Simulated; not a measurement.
# The cost of calculations on VN3H5Cl

VN3H5Cl has 10 atoms, and is taken here as neutral and with spin multiplicity 3, which need not be its ground state. A run at the r²SCAN-D4/def2-SVP level (116 basis functions) needed 8.4 s, on 2 threads of an Arm Neoverse V1. Every run below took under ten seconds.

Neighbour distances include: V–Cl 2.04 Å, V–N 1.81 to 2.79 Å, N–N 1.26 to 1.35 Å, V–H 1.52 Å. Single points, computed with an electronic-structure code. Settings: unrestricted. Hardware for each run: 2 threads of an Arm Neoverse V1.

| Method | Basis | Energy (hartree) | Wall time | Notes |
| --- | --- | --- | --- | --- |
| r²SCAN-D4 | def2-SVP (116 functions) | −1570.86548 | 8.4 s | no search from other starts |
| HF | STO-3G (47 functions) | −1551.79477 | 3.9 s |  |

No ratio is drawn from the two times, since the runs differ in settings. ⟨S²⟩ of the unrestricted determinant reaches 2.30, against 2.00 for a pure spin state.

The r²SCAN-D4/def2-SVP run was launched with `dft run input.yaml --threads 2 --pin off --max-ram 5220MiB --events-out events.jsonl --progress --plain --runs-dir runs`.

Each time is the wall time of a single run on a host shared with other jobs, which makes it rough. The times of the program are those of a development build of December 2026. Unless noted, its times include a search for a lower state from other starts. Results belong to these settings; their convergence is not shown here.
